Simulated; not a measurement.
# How long does CCSD(T) take for C4H5BCl2S?

C4H5BCl2S (SMILES C=CC=CSB(Cl)Cl) has 13 atoms, and is taken here as neutral and with spin multiplicity 1. A run at the CCSD(T)/def2-SVP level (149 basis functions) took 37 s, on 4 threads of an Arm Neoverse V1. Every run below took under a minute.

Neighbour distances include: C–S 1.76 Å, B–Cl 1.76 Å, B–S 1.80 Å, C–C 1.35 to 1.45 Å. Single points, run with an electronic-structure code. Each run used 4 threads of an Arm Neoverse V1.
- MP2 (def2-TZVPP, 351 functions; 20 frozen orbitals): 15 s; energy −1497.05703 hartree, correlation energy −1.28811 hartree
- CCSD(T) (def2-SVP, 149 functions; 20 frozen orbitals): 37 s; energy −1496.24191 hartree, correlation energy −1.11812 hartree

No cost ratio is given, since the runs differ in settings.

Another geometry was used too. Neighbour distances include: C–S 1.77 Å, B–Cl 1.73 to 1.74 Å, B–S 1.80 Å, C–C 1.33 to 1.44 Å. Single point, run with an electronic-structure code. Settings: def2-SVP (149 functions); no search from other starts. r²SCAN-D4 took 2.4 s on 4 threads of an Arm Neoverse V1. Result: energy −1498.21851 hartree.

The CCSD(T)/def2-SVP run was launched with `dft run input.yaml --threads 4 --pin off --max-ram 7830MiB --events-out events.jsonl --progress --plain --runs-dir runs`.

Times are wall-clock times, each measured once on a host shared with other jobs, which makes it rough. The times of the program are those of a development build of December 2026. Unless noted, its times include a search for a lower state from other starts. The results hold for the settings shown, and need not be converged.
